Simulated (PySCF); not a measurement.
# What B97-2 and PBE0 cost for C3H2FO3

C3H2FO3 (SMILES O=C1OC[C-](F)O1) has 9 atoms, and is taken here with a charge of −1 and with spin multiplicity 1. A run at the PBE0-D3(BJ)/ma-def2-TZVP level (257 basis functions) took 20 s in PySCF, on 1 thread of an Arm Neoverse N1. Every run below took under a minute.

Neighbour distances: C–F 1.45 Å, C–O 1.21 to 1.47 Å, C–C 1.51 Å, C–H 1.10 Å. Single points, run with PySCF 2.14.0 (with in-house routines). Settings: ma-def2-TZVP (257 functions); density fitting. Each one ran with 1 thread of an Arm Neoverse N1.

| Method | Energy (hartree) | HOMO–LUMO gap (eV) | Wall time |
| --- | --- | --- | --- |
| B97-2 | −441.07035 | 3.66 | 20 s |
| PBE0-D3(BJ) | −440.76724 | 3.89 | 20 s |

Times are wall-clock times, each measured once on a host shared with other jobs, which makes it rough. Results belong to these settings; their convergence is not shown here.
